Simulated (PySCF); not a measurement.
# Timings for C2H10GeO2Si2: mPW1PW91 and B3LYP

C2H10GeO2Si2 (SMILES COC(=O)[SiH2][SiH2][GeH3]) has 17 atoms, and is taken here as neutral and with spin multiplicity 1. A run at the B3LYP/def2-SVP level (174 basis functions) finished in 16 s in PySCF, on 1 thread of an AMD EPYC 7R43 (Zen 3). Every run below took under a minute.

Neighbour distances include: Ge–Si 2.34 Å, Si–Si 2.32 Å, Si–C 1.92 Å, C–O 1.20 to 1.42 Å. NMR calculation with field gradients, computed with PySCF 2.14.0 (with in-house routines). Settings: pcSseg-1 (207 functions); density fitting; continuum solvent, dimethylsulfoxide. mPW1PW91 took 51 s on 1 thread of an AMD EPYC 7R43 (Zen 3). Result: mean C shielding 64.4 ppm, mean H shielding 28.01 ppm, HOMO–LUMO gap 7.04 eV.

The geometry is the same as above. Single point, computed with PySCF 2.14.0 (with in-house routines). Settings: def2-SVP (174 functions); density fitting; continuum solvent, dimethylsulfoxide. B3LYP took 16 s on 1 thread of an AMD EPYC 7R43 (Zen 3). Result: energy −2888.12795 hartree, HOMO–LUMO gap 6.51 eV, dipole 1.27 D.

Each time is the wall time of a single run on a host shared with other jobs, which makes it rough. The results hold for the settings shown, and need not be converged.
